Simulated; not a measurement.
The cost of calculations on CH5AlSeSi

CH5AlSeSi has 9 atoms, and is taken here as neutral and with spin multiplicity 1. A run at the CCSD(T)/def2-TZVPP level (233 basis functions) took 79 s, on 4 threads of an Arm Neoverse V2. Every run below took under five minutes.

Neighbour distances include: Si–Se 2.40 Å, Al–Se 2.53 Å, C–Se 1.99 Å, Al–Si 2.44 Å. Single points, computed with an electronic-structure code. Each one ran with 4 threads of an Arm Neoverse V2.

Method     Basis                       Energy (hartree)  Correlation energy (hartree)  HOMO–LUMO gap (eV)  Dipole (D)  Wall time  Notes
PBE-D4     def2-TZVPP (233 functions)  −2973.93197       –                             3.86                2.03        2.3 s      also forces
r²SCAN-D4  def2-TZVPP (233 functions)  −2974.53971       –                             4.22                2.15        4.8 s      also forces
B3LYP-D4   def2-TZVPP (233 functions)  −2974.71932       –                             5.25                2.03        4.4 s      also forces
PBE0-D4    def2-TZVPP (233 functions)  −2974.06520       –                             5.60                –           2.9 s
ωB97X-V    def2-TZVPP (233 functions)  −2974.30495       –                             9.67                –           7.0 s
B2PLYP     def2-TZVPP (233 functions)  −2973.96641       –                             –                   –           4.8 s      20 frozen orbitals
MP2        def2-QZVPP (436 functions)  −2972.54271       −0.97822                      –                   –           16 s       20 frozen orbitals
CCSD(T)    def2-TZVPP (233 functions)  −2972.21719       −0.71715                      –                   –           79 s       20 frozen orbitals

With matching settings and hardware, r²SCAN-D4/def2-TZVPP took about 2.1 times as long as PBE-D4/def2-TZVPP, and B3LYP-D4/def2-TZVPP about 1.9 times. No ratio to PBE-D4/def2-TZVPP is drawn for the other higher levels, since the runs differ in settings.

The CCSD(T)/def2-TZVPP run was launched with:
    dft run in.yaml --threads 4 --pin off --events-out ev --progress --plain --max-ram 10444MiB

Times are wall-clock times, each measured once on a shared host, where other jobs can slow it. The times of the program are those of a development build of December 2026. Unless noted, its times include a search for a lower state from other starts. Results belong to these settings; their convergence is not shown here.
